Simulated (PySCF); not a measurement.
# GaH2SOF at 2 levels of theory: results, times and hardware

The system is GaH2SOF in a periodic box. A run at the G₀W₀@PBE0 level (6 atoms, 1×1×1 k mesh) took 70 s in PySCF, on 2 threads of an Arm Neoverse V1, building on an earlier run.

Cell: 6 atoms, edges of 12.000, 12.000 and 13.000 Å, angles of 90°. Single points, computed with PySCF 2.14.0. Settings: Gaussian basis 6-31g* (all-electron); a 1×1×1 k mesh; no spin polarisation; integrals read from an earlier run. Each one ran with 2 threads of an Arm Neoverse V1.
- RPA@PBE (16 frozen bands; time includes a second solve with a finite-size correction): 76 s; correlation energy −4.666 eV/atom
- G₀W₀@PBE0 (16 frozen bands): 70 s; gap 10.80 eV

No cost ratio is given, because of a start from an earlier run. The 10.80 eV of G₀W₀@PBE0 is a quasiparticle gap; its starting point has 6.88 eV.

The G₀W₀@PBE0 run was launched with `OMP_NUM_THREADS=2 python -u run.py > log`.

Times are wall-clock times, each measured once on a shared host, where other jobs can slow it. Gaps lie between the cell's highest filled and lowest empty level on the k mesh. Results belong to these settings; their convergence is not shown here.
